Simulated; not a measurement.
# The cost of calculations on InGaBHO

InGaBHO has 5 atoms, and is taken here as neutral and with spin multiplicity 1. A run at the r²SCAN-D4/def2-SVP level (91 basis functions) needed 1.6 s, on 1 thread of an Intel Xeon 6975P-C (Granite Rapids). Every run below took under ten seconds.

Neighbour distances include: In–O 2.20 Å, In–B 2.78 Å, Ga–O 2.06 Å, Ga–B 2.21 Å. Single points, run with an electronic-structure code. Hardware for each run: 1 thread of an Intel Xeon 6975P-C (Granite Rapids).

| Method | Basis | Energy (hartree) | HOMO–LUMO gap (eV) | Wall time | Notes |
| --- | --- | --- | --- | --- | --- |
| r²SCAN-D4 | def2-SVP (91 functions) | −2215.38063 | 1.72 | 1.6 s | no search from other starts; core potential |
| HF | STO-3G (56 functions) | −7682.48400 | – | 3.3 s |  |

No ratio is drawn from the two times, since the runs differ in settings.

The r²SCAN-D4/def2-SVP run was launched with `dft run input.yaml --threads 1 --pin off --max-ram 2610MiB --events-out events.jsonl --progress --plain --runs-dir runs`.

Each time is the wall time of a single run on a host shared with other jobs, which makes it rough. The times of the program are those of a development build of December 2026. Unless noted, its times include a search for a lower state from other starts. Results belong to these settings; their convergence is not shown here.
